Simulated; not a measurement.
ZrHO: results and run times by method

ZrHO has 3 atoms, and is taken here with a charge of +1 and with spin multiplicity 1. A run at the CCSD(T)/def2-QZVPP level (168 basis functions) took 4.0 s, on one NVIDIA H100 GPU and 2 threads of an AMD EPYC 7R13 (Zen 3). Every run below took under ten seconds.

Neighbour distances: Zr–O 1.72 Å, Zr–H 1.86 Å. Single points, run with an electronic-structure code. Settings: core potential.

Method    Basis                       Energy (hartree)  Correlation energy (hartree)  HOMO–LUMO gap (eV)  Wall time  Hardware                                            Notes
PBE       def2-SVP (50 functions)     −122.46848        –                             2.83                1.1 s      1 thread, Arm Neoverse V1
revPBE    def2-SVP (50 functions)     −122.55746        –                             –                   0.90 s     1 thread, Arm Neoverse V1
r²SCAN    def2-SVP (50 functions)     −122.51072        –                             –                   2.5 s      1 thread, Arm Neoverse V1                           also forces
HF        def2-SVP (50 functions)     −121.62834        –                             10.81               0.57 s     1 thread, Arm Neoverse V1                           also forces
B3LYP     def2-SVP (50 functions)     −122.53952        –                             –                   1.1 s      1 thread, Arm Neoverse V1
ωB97M-V   def2-SVP (50 functions)     −122.41209        –                             8.93                6.5 s      1 thread, Arm Neoverse V1                           also forces
ωB97X-V   def2-SVP (50 functions)     −122.46053        –                             –                   5.5 s      1 thread, Arm Neoverse V1
B2PLYP    def2-SVP (50 functions)     −122.31390        –                             –                   2.0 s      1 thread, Arm Neoverse V1                           5 frozen orbitals
MP2       def2-SVP (50 functions)     −121.94197        −0.31362                      –                   0.99 s     1 thread, Arm Neoverse V1                           5 frozen orbitals
RPA@PBE   def2-SVP (50 functions)     −122.04975        −0.45500                      –                   1.7 s      1 thread, Arm Neoverse V1                           5 frozen orbitals
CCSD(T)   def2-SVP (50 functions)     −122.07701        −0.44867                      –                   1.2 s      1 thread, Arm Neoverse V1                           1 frozen orbital
CCSD(T)   def2-QZVPP (168 functions)  −122.14028        −0.39267                      –                   4.0 s      1 × NVIDIA H100 + 2 threads, AMD EPYC 7R13 (Zen 3)  5 frozen orbitals
CCSDT(Q)  def2-SVP (50 functions)     −121.94214        −0.31379                      –                   9.5 s      1 thread, Arm Neoverse V1                           5 frozen orbitals

At the same numerical settings on the same kind of machine, RPA@PBE/def2-SVP took about 1.6 times as long as PBE/def2-SVP, CCSD(T)/def2-SVP about 1.1 times and CCSDT(Q)/def2-SVP about 8.6 times. No ratio to PBE/def2-SVP is drawn for some of the others, since the runs differ in hardware or settings.

The CCSD(T)/def2-QZVPP run was launched with:
    dft run in.yaml --threads 2 --pin off --events-out ev --progress --plain --max-ram 15360MiB --backend cuda --devices 0, --max-vram 18GiB

Times are wall-clock times, each measured once on a shared host, where other jobs can slow it. Other jobs may have used the GPU too. The program was a development build of December 2026, and later builds may differ in speed. Unless noted, its times include a search for a lower state from other starts. The results hold for the settings shown, and need not be converged.
